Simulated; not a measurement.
# The cost of calculations on Nb

The system is a periodic cell of composition Nb. A run at the r²SCAN level (7 atoms, 12×8×4 k mesh) needed 3.3 min, on 2 threads of an Arm Neoverse N1. Every run below took under five minutes.

Cell: 7 atoms, edges of 2.781, 4.672 and 9.953 Å, angles of 78.9°, 85.6° and 88°, 18.07 Å³ per atom. Single points with forces, stress, Bader charges and fields on a grid, run with an electronic-structure code. Settings: plane waves to 500 eV with PAW; a 12×8×4 k mesh; no spin polarisation. Each one ran with 2 threads of an Arm Neoverse N1.
- LDA: 2.0 min; no gap, pressure −9.1 GPa, largest force 0.068 eV/Å
- r²SCAN: 3.3 min; no gap, pressure −0.3 GPa, largest force 0.063 eV/Å

No ratio is drawn from the two times, since the runs differ in settings.

The r²SCAN run was launched with `dft run input.yaml --threads 2 --pin off --max-ram 4096MiB --backend cpu --events-out ev --progress --plain --runs-dir out`.

Each time is the wall time of a single run on a shared host, where other jobs can slow it. The program was a development build of December 2026, and later builds may differ in speed. Results belong to these settings; their convergence is not shown here.
